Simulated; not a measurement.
# How long does CCSD(T) take for Mg2Te3?

Mg2Te3 has 5 atoms, and is taken here as neutral and with spin multiplicity 1. A run at the CCSD(T)/def2-SVP level (114 basis functions) needed 20 s, on 4 threads of an Arm Neoverse V2, building on an earlier run. Every run below took under a minute.

Neighbour distances: Te–Te 2.82 Å, Mg–Te 2.63 to 2.65 Å, Mg–Mg 3.08 Å. Single points, run with an electronic-structure code. Settings: no search from other starts; core potential; started from an earlier run. Each one ran with 4 threads of an Arm Neoverse V2.

| Method | Basis | Energy (hartree) | Correlation energy (hartree) | HOMO–LUMO gap (eV) | Dipole (D) | Wall time | Notes |
| --- | --- | --- | --- | --- | --- | --- | --- |
| LDA | def2-TZVP (214 functions) | −1201.40655 | – | 1.41 | – | 1.4 s |  |
| PBE-D4 | def2-TZVP (214 functions) | −1204.18239 | – | 1.48 | 1.65 | 2.9 s | also forces |
| r²SCAN-D4 | def2-TZVP (214 functions) | −1204.70656 | – | 1.78 | – | 5.5 s |  |
| PBE0-D4 | def2-TZVP (214 functions) | −1204.27429 | – | 3.07 | – | 5.5 s |  |
| ωB97M-V | def2-TZVP (214 functions) | −1204.33440 | – | 6.40 | – | 13 s |  |
| B2PLYP | def2-TZVP (214 functions) | −1203.77749 | – | – | – | 7.5 s | 14 frozen orbitals |
| MP2 | def2-TZVP (214 functions) | −1202.19537 | −1.75402 | – | – | 4.6 s | 14 frozen orbitals |
| CCSD(T) | def2-SVP (114 functions) | −1200.71879 | −0.45051 | – | – | 20 s | 14 frozen orbitals |

No ratio to PBE-D4/def2-TZVP is drawn for the higher levels, since the runs differ in settings.

The CCSD(T)/def2-SVP run was launched with `dft run in.yaml --threads 4 --pin off --events-out ev --progress --plain --max-ram 8704MiB`.

Each time is the wall time of a single run on a host shared with other jobs, which makes it rough. The program was a development build of December 2026, and later builds may differ in speed. Results belong to these settings; their convergence is not shown here.
